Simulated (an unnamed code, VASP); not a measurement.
# The cost of calculations on PbGeBr6

The system is a crystal of composition PbGeBr6. A relaxation of cell and atoms at the r²SCAN+rVV10 level (8 atoms, 4×4×4 k mesh) took 2.1 min in the unnamed code, on 4 threads of an Arm Neoverse V1.

Starting cell: 8 atoms, space group R-3m, edges of 8.155 Å, angles of 111.7°, 47.51 Å³ per atom. Relaxation of cell and atoms, run with the unnamed code. Further output: fields on a grid. Settings: plane waves to 500 eV with PAW; a 4×4×4 k mesh; no spin polarisation. r²SCAN+rVV10 took 2.1 min on 4 threads of an Arm Neoverse V1. Result: relaxed volume 46.52 Å³/atom, gap 1.46 eV.

The cell is the same as at the start above. Single point with forces and stress, computed with VASP 6.6.1. Settings: plane waves to 500 eV with PAW (Br, Ge_d, Pb_d); a 4×4×4 k mesh; no spin polarisation; PBEsol. Result: gap 1.19 eV, pressure 0.0 GPa, largest force 0.010 eV/Å.

The r²SCAN+rVV10 run was launched with `dft run input.yaml --threads 4 --pin off --max-ram 4608MiB --backend cpu --events-out ev --progress --plain --runs-dir out`.

Times are wall-clock times, each measured once on a host shared with other jobs, which makes it rough. The times of the unnamed code are those of a development build of December 2026. Gaps are read on the k mesh, which can miss the band edges. Results belong to these settings; their convergence is not shown here.
